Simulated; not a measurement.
# Timings for AlN2H4Cl: r²SCAN, CCSD(T) and more

AlN2H4Cl has 8 atoms, and is taken here as neutral and with spin multiplicity 1. A run at the CCSD(T)/def2-SVP level (84 basis functions) took 3.3 s, on 2 threads of an Intel Xeon Platinum 8375C (Ice Lake). Every run below took under ten seconds.

Neighbour distances include: Al–Cl 2.13 Å, Al–N 1.80 to 2.02 Å, N–N 1.44 Å, Al–H 1.57 Å. Single points, computed with an electronic-structure code. Hardware for each run: 2 threads of an Intel Xeon Platinum 8375C (Ice Lake).
- MP2 (def2-TZVPP, 202 functions; 12 frozen orbitals): 5.1 s; energy −813.47247 hartree, correlation energy −0.69248 hartree
- CCSD(T) (def2-SVP, 84 functions; 12 frozen orbitals): 3.3 s; energy −812.99222 hartree, correlation energy −0.58893 hartree

No ratio is drawn from the two times, since the runs differ in settings.

Another geometry was used too. Neighbour distances include: Al–Cl 2.03 Å, Al–N 1.79 to 2.06 Å, N–N 1.47 Å, Al–H 1.52 Å. Single point, computed with an electronic-structure code. Settings: def2-SVP (84 functions); no search from other starts. r²SCAN-D4 took 1.4 s on 2 threads of an Intel Xeon Platinum 8375C (Ice Lake). Result: energy −814.17262 hartree, HOMO–LUMO gap 5.71 eV.

The CCSD(T)/def2-SVP run was launched with `dft run input.yaml --threads 2 --pin off --max-ram 5220MiB --events-out events.jsonl --progress --plain --runs-dir runs`.

Times are wall-clock times, each measured once on a host shared with other jobs, which makes it rough. The program was a development build of December 2026, and later builds may differ in speed. Unless noted, its times include a search for a lower state from other starts. The results hold for the settings shown, and need not be converged.
